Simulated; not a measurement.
# Si3H2Cl: results and run times by method

Si3H2Cl (SMILES Cl.[H].[Si][Si][Si]) has 6 atoms, and is taken here as neutral and with spin multiplicity 2. A run at the r²SCAN-D4/def2-SVP level (82 basis functions) needed 19 s, on 1 thread of an Intel Xeon at 2.5 GHz (Skylake/Cascade Lake). Every run below took under a minute.

Neighbour distances: Si–Si 2.20 to 2.21 Å, Cl–H 1.30 Å. No bond of normal length joins HCl, Si3 and H, which come within 1.53 Å. Single points, computed with an electronic-structure code. Settings: unrestricted. Hardware for each run: 1 thread of an Intel Xeon at 2.5 GHz (Skylake/Cascade Lake).
- r²SCAN-D4 (def2-SVP, 82 functions; no search from other starts): 19 s; energy −1329.14849 hartree
- HF (STO-3G, 38 functions): 14 s; energy −1312.22017 hartree

No cost ratio is given, since the runs differ in settings. ⟨S²⟩ of the unrestricted determinant reaches 1.69, against 0.75 for a pure spin state. A busy host probably lengthened the run of HF/STO-3G.

The r²SCAN-D4/def2-SVP run was launched with `dft run input.yaml --threads 1 --pin off --max-ram 2610MiB --events-out events.jsonl --progress --plain --runs-dir runs`.

Each time is the wall time of a single run on a host shared with other jobs, which makes it rough. The program was a development build of December 2026, and later builds may differ in speed. Unless noted, its times include a search for a lower state from other starts. Results belong to these settings; their convergence is not shown here.
